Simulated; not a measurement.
# Timings for C5H6B2O: HF and r²SCAN

C5H6B2O (SMILES BC1=CC=C(C=O)B1) has 14 atoms, and is taken here as neutral and with spin multiplicity 1. A run at the r²SCAN-D4/def2-SVP level (142 basis functions) finished in 2.7 s, on 2 threads of an Intel Xeon Platinum 8488C (Sapphire Rapids).

Neighbour distances include: C–O 1.21 Å, C–C 1.36 to 1.46 Å, B–C 1.52 to 1.59 Å, C–H 1.08 to 1.11 Å. Single points, computed with an electronic-structure code. Hardware for each run: 2 threads of an Intel Xeon Platinum 8488C (Sapphire Rapids).
- r²SCAN-D4 (def2-SVP, 142 functions; no search from other starts): 2.7 s; energy −318.54047 hartree, HOMO–LUMO gap 1.48 eV
- HF (STO-3G, 46 functions): 0.38 s; energy −312.98907 hartree

No cost ratio is given, since the runs differ in settings.

The r²SCAN-D4/def2-SVP run was launched with `dft run input.yaml --threads 2 --pin off --max-ram 5220MiB --events-out events.jsonl --progress --plain --runs-dir runs`.

Each time is the wall time of a single run on a host shared with other jobs, which makes it rough. The times of the program are those of a development build of December 2026. Unless noted, its times include a search for a lower state from other starts. The results hold for the settings shown, and need not be converged.
